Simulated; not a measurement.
CBrClFSi: results and run times by method

CBrClFSi (SMILES F[C+]1[Cl+][Si-2][Br+]1) has 5 atoms, and is taken here with a charge of +1 and with spin multiplicity 1. A run at the r²SCAN-D4/def2-SVP level (96 basis functions) needed 2.8 s, on 1 thread of an Arm Neoverse V2. Every run below took under ten seconds.

Neighbour distances include: Si–Br 2.40 Å, C–Br 2.17 Å, Si–Cl 2.16 Å, C–Cl 1.91 Å. Single points, computed with an electronic-structure code. Each run used 1 thread of an Arm Neoverse V2.

Method     Basis                    Energy (hartree)  Wall time  Notes
r²SCAN-D4  def2-SVP (96 functions)  −3460.60096       2.8 s      no search from other starts
HF         STO-3G (46 functions)    −3420.00283       0.30 s

No ratio is drawn from the two times, since the runs differ in settings.

The r²SCAN-D4/def2-SVP run was launched with:
    dft run input.yaml --threads 1 --pin off --max-ram 2610MiB --events-out events.jsonl --progress --plain --runs-dir runs

Each time is the wall time of a single run on a host shared with other jobs, which makes it rough. The times of the program are those of a development build of December 2026. Unless noted, its times include a search for a lower state from other starts. The results hold for the settings shown, and need not be converged.
